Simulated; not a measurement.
# The cost of calculations on C7H5FO

C7H5FO (SMILES C#CC1=C(CF)C(=O)C1) has 14 atoms, and is taken here as neutral and with spin multiplicity 3, which need not be its ground state. A run at the PBE0/def2-SVPD level (226 basis functions) needed 32 s, on 2 threads of an Arm Neoverse V2. Every run below took under a minute.

Neighbour distances: C–F 1.38 Å, C–O 1.20 Å, C–C 1.22 to 1.56 Å, C–H 1.07 to 1.11 Å. Single point, run with an electronic-structure code. Settings: def2-SVPD (226 functions); unrestricted. PBE0 took 32 s on 2 threads of an Arm Neoverse V2. Result: energy −443.78969 hartree.

Another geometry was used too. Neighbour distances: C–F 1.37 Å, C–O 1.20 Å, C–C 1.20 to 1.54 Å, C–H 1.05 to 1.10 Å. Single point, computed with an electronic-structure code. Settings: def2-SVP (151 functions); unrestricted; no search from other starts. r²SCAN-D4 took 22 s on 2 threads of an Arm Neoverse V2. Result: energy −444.01961 hartree.

The PBE0/def2-SVPD run was launched with `dft run input.yaml --threads 2 --pin off --max-ram 5220MiB --events-out events.jsonl --progress --plain --runs-dir runs`.

Times are wall-clock times, each measured once on a shared host, where other jobs can slow it. The program was a development build of December 2026, and later builds may differ in speed. Unless noted, its times include a search for a lower state from other starts. The results hold for the settings shown, and need not be converged.
